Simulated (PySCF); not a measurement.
The cost of calculations on C3H9LuN6

C3H9LuN6 has 19 atoms, and is taken here as neutral and with spin multiplicity 1. A run at the CAM-B3LYP level (204 basis functions) needed 18 s in PySCF, on 4 threads of an AMD EPYC 9R45 (Zen 5), building on an earlier run.

Neighbour distances include: Lu–N 2.34 Å, Lu–C 2.73 Å, C–N 1.33 Å, N–H 1.01 Å. Single points with forces, computed with PySCF 2.14.0. Settings: Lu lcecp-1-SVP with ECP60, N def2-SVP, C def2-SVP, H def2-SVP (204 functions); density fitting; 14 f electrons in the core, outside the multiplicity; started from an earlier run. Each run used 4 threads of an AMD EPYC 9R45 (Zen 5).

Method     Energy (hartree)  HOMO–LUMO gap (eV)  Dipole (D)  Wall time
M06-L      −488.08516        4.88                0.02        22 s
TPSS       −488.18692        4.58                0.00        20 s
HF         −484.98006        12.51               0.00        6.5 s
CAM-B3LYP  −487.87874        9.09                0.00        18 s

No ratio to M06-L is drawn for CAM-B3LYP, because of a start from an earlier run.

The CAM-B3LYP run was launched with:
    OMP_NUM_THREADS=4 python run.py

Times are wall-clock times, each measured once on a shared host, where other jobs can slow it. Results belong to these settings; their convergence is not shown here.
